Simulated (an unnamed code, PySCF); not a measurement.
# C4H9B at 3 levels of theory: results, times and hardware

C4H9B (SMILES BCC=CC) has 14 atoms, and is taken here as neutral and with spin multiplicity 1.

Neighbour distances: C–C 1.33 to 1.51 Å, B–C 1.57 Å, C–H 1.08 to 1.09 Å, B–H 1.17 Å. Single points, run with the unnamed code. Hardware for each run: 2 threads of an Arm Neoverse V1.

| Method | Basis | Energy (hartree) | Wall time | Notes |
| --- | --- | --- | --- | --- |
| r²SCAN-D4 | def2-SVP (115 functions) | −182.38626 | 2.1 s | no search from other starts |
| HF | STO-3G (34 functions) | −179.17926 | 0.16 s |  |

No cost ratio is given, since the runs differ in settings.

Another geometry was used too. Neighbour distances: C–C 1.34 to 1.50 Å, B–C 1.57 Å, C–H 1.08 to 1.09 Å, B–H 1.17 Å. NMR calculation, run with PySCF 2.14.0 (with in-house routines). Settings: pcSseg-1 (130 functions); density fitting; continuum solvent, chloroform; PBE0. Result: mean C shielding 105.1 ppm, mean H shielding 28.27 ppm, HOMO–LUMO gap 6.37 eV.

The r²SCAN-D4/def2-SVP run was launched with `dft run input.yaml --threads 2 --pin off --max-ram 4350MiB --events-out events.jsonl --progress --plain --runs-dir runs`.

Times are wall-clock times, each measured once on a host shared with other jobs, which makes it rough. The times of the unnamed code are those of a development build of December 2026. Unless noted, its times include a search for a lower state from other starts. The results hold for the settings shown, and need not be converged.
